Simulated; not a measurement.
# Timings for GaAlN2H2: HF and r²SCAN

GaAlN2H2 (SMILES [AlH2][N][N][Ga]) has 6 atoms, and is taken here as neutral and with spin multiplicity 3, which need not be its ground state. A run at the r²SCAN-D4/def2-SVP level (88 basis functions) took 1.7 s, on 2 threads of an Intel Xeon Platinum 8375C (Ice Lake).

Neighbour distances: Ga–N 1.90 Å, Al–N 1.76 Å, N–N 1.24 Å, Al–H 1.54 Å. Single points, run with an electronic-structure code. Settings: unrestricted. Each run used 2 threads of an Intel Xeon Platinum 8375C (Ice Lake).

| Method | Basis | Energy (hartree) | Wall time | Notes |
| --- | --- | --- | --- | --- |
| r²SCAN-D4 | def2-SVP (88 functions) | −2277.44606 | 1.7 s | no search from other starts |
| HF | STO-3G (39 functions) | −2248.65240 | 5.4 s |  |

No cost ratio is given, since the runs differ in settings. ⟨S²⟩ of the unrestricted determinant reaches 3.13, against 2.00 for a pure spin state.

The r²SCAN-D4/def2-SVP run was launched with `dft run input.yaml --threads 2 --pin off --max-ram 4350MiB --events-out events.jsonl --progress --plain --runs-dir runs`.

Each time is the wall time of a single run on a host shared with other jobs, which makes it rough. The times of the program are those of a development build of December 2026. Unless noted, its times include a search for a lower state from other starts. Results belong to these settings; their convergence is not shown here.
